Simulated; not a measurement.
The cost of calculations on Ge3O2

Ge3O2 has 5 atoms, and is taken here with a charge of +1 and with spin multiplicity 2. A run at the CCSD(T)/def2-SVP level (124 basis functions) needed 60 s, on 4 threads of an Arm Neoverse V2, building on an earlier run.

Neighbour distances: Ge–Ge 2.54 to 2.99 Å, Ge–O 1.93 to 2.19 Å. Single points, computed with an electronic-structure code. Settings: unrestricted; no search from other starts. Hardware for each run: 4 threads of an Arm Neoverse V2.

Method     Basis                      Energy (hartree)  Correlation energy (hartree)  Wall time  Notes
PBE-D4     def2-TZVP (206 functions)  −6380.25312       –                             4.6 s      started from an earlier run
r²SCAN-D4  def2-TZVP (206 functions)  −6381.22100       –                             11 s       started from an earlier run
PBE0-D4    def2-TZVP (206 functions)  −6380.37748       –                             9.0 s
CCSD(T)    def2-SVP (124 functions)   −6375.69977       −1.01505                      60 s       29 frozen orbitals; started from an earlier run

No ratio to PBE-D4/def2-TZVP is drawn for r²SCAN-D4/def2-TZVP, PBE0-D4/def2-TZVP or CCSD(T)/def2-SVP, because of different settings or a start from an earlier run.

The CCSD(T)/def2-SVP run was launched with:
    dft run in.yaml --threads 4 --pin off --events-out ev --progress --plain --max-ram 4787MiB

Each time is the wall time of a single run on a host shared with other jobs, which makes it rough. The times of the program are those of a development build of December 2026. Results belong to these settings; their convergence is not shown here.
